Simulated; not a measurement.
# CH6FGeNO at 8 levels of theory: results, times and hardware

CH6FGeNO (SMILES N[CH2][GeH]([OH])[F]) has 11 atoms, and is taken here as neutral and with spin multiplicity 1. A run at the CCSD(T)/def2-TZVPP level (256 basis functions) took 5.4 min, on 4 threads of an Arm Neoverse V1. Every run below took under ten minutes.

Neighbour distances include: Ge–F 1.74 Å, Ge–O 1.77 Å, Ge–C 1.95 Å, C–N 1.46 Å. Single points, computed with an electronic-structure code. Each run used 4 threads of an Arm Neoverse V1.

| Method | Basis | Energy (hartree) | Correlation energy (hartree) | HOMO–LUMO gap (eV) | Dipole (D) | Wall time | Notes |
| --- | --- | --- | --- | --- | --- | --- | --- |
| PBE-D4 | def2-TZVPP (256 functions) | −2348.11407 | – | 5.31 | 2.48 | 2.7 s | also forces |
| r²SCAN-D4 | def2-TZVPP (256 functions) | −2348.58098 | – | 6.15 | 2.53 | 5.5 s | also forces |
| B3LYP-D4 | def2-TZVPP (256 functions) | −2348.78308 | – | 7.10 | 2.57 | 5.5 s | also forces |
| PBE0-D4 | def2-TZVPP (256 functions) | −2348.17652 | – | 7.66 | – | 3.4 s |  |
| ωB97X-V | def2-TZVPP (256 functions) | −2348.44429 | – | 12.08 | – | 8.5 s |  |
| B2PLYP | def2-TZVPP (256 functions) | −2348.17300 | – | – | – | 6.0 s | 13 frozen orbitals |
| MP2 | def2-QZVPP (497 functions) | −2347.18883 | −1.47061 | – | – | 29 s | 13 frozen orbitals |
| CCSD(T) | def2-TZVPP (256 functions) | −2346.85994 | −1.19715 | – | – | 5.4 min | 13 frozen orbitals |

At the same numerical settings on the same kind of machine, r²SCAN-D4/def2-TZVPP took about 2.1 times as long as PBE-D4/def2-TZVPP, and B3LYP-D4/def2-TZVPP about 2.1 times. No ratio to PBE-D4/def2-TZVPP is drawn for the other higher levels, since the runs differ in settings.

The CCSD(T)/def2-TZVPP run was launched with `dft run in.yaml --threads 4 --pin off --events-out ev --progress --plain --max-ram 10444MiB`.

Times are wall-clock times, each measured once on a shared host, where other jobs can slow it. The times of the program are those of a development build of December 2026. Unless noted, its times include a search for a lower state from other starts. Results belong to these settings; their convergence is not shown here.
